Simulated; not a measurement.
# AlBH2Cl at 6 levels of theory: results, times and hardware

AlBH2Cl (SMILES [AlH2][B]Cl) has 5 atoms, and is taken here as neutral and with spin multiplicity 2. A run at the CCSD(T)/def2-TZVPP level (143 basis functions) took 37 s, on 2 threads of an Intel Xeon Platinum 8175M (Skylake). Every run below took under a minute.

Neighbour distances: B–Cl 1.68 Å, Al–B 2.03 Å, Al–H 1.58 Å. The geometry need not be a minimum. Single points, computed with an electronic-structure code. Settings: def2-TZVPP (143 functions); unrestricted. Each run used 2 threads of an Intel Xeon Platinum 8175M (Skylake).
- PBE-D4: 5.5 s; energy −728.28514 hartree
- r²SCAN-D4: 11 s; energy −728.57827 hartree
- B3LYP-D4: 4.9 s; energy −728.70256 hartree
- PBE0-D4: 5.5 s; energy −728.35059 hartree
- ωB97M-V: 27 s; energy −728.59244 hartree
- CCSD(T) (11 frozen orbitals): 37 s; energy −727.65202 hartree, correlation energy −0.39961 hartree

No ratio to PBE-D4 is drawn for the higher levels, because of different settings or searches for a lower state.

The CCSD(T) run was launched with `dft run in.yaml --threads 2 --pin off --events-out ev --progress --plain --max-ram 4352MiB`.

Each time is the wall time of a single run on a host shared with other jobs, which makes it rough. The times of the program are those of a development build of December 2026. Unless noted, its times include a search for a lower state from other starts. The results hold for the settings shown, and need not be converged.
